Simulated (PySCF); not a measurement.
# Timings for C7H14: PW91 and PBE0

C7H14 (SMILES CC=C(C)C(C)C) has 21 atoms, and is taken here as neutral and with spin multiplicity 1. An NMR calculation at the PBE0/pcSseg-1 level (189 basis functions) took 23 s in PySCF, on 1 thread of an Arm Neoverse V2. Every run below took under a minute.

Neighbour distances: C–C 1.33 to 1.53 Å, C–H 1.08 to 1.09 Å. NMR calculations, run with PySCF 2.14.0 (with in-house routines). Settings: density fitting. Each one ran with 1 thread of an Arm Neoverse V2.

| Method | Basis | Mean C shielding (ppm) | Mean H shielding (ppm) | HOMO–LUMO gap (eV) | Wall time | Notes |
| --- | --- | --- | --- | --- | --- | --- |
| PW91 | 6-31G* (126 functions) | 140.7 | 30.54 | 5.31 | 20 s |  |
| PBE0 | pcSseg-1 (189 functions) | 131.5 | 29.97 | 7.35 | 23 s | also field gradients |

No cost ratio is given, since the runs differ in settings.

Times are wall-clock times, each measured once on a shared host, where other jobs can slow it. The results hold for the settings shown, and need not be converged.
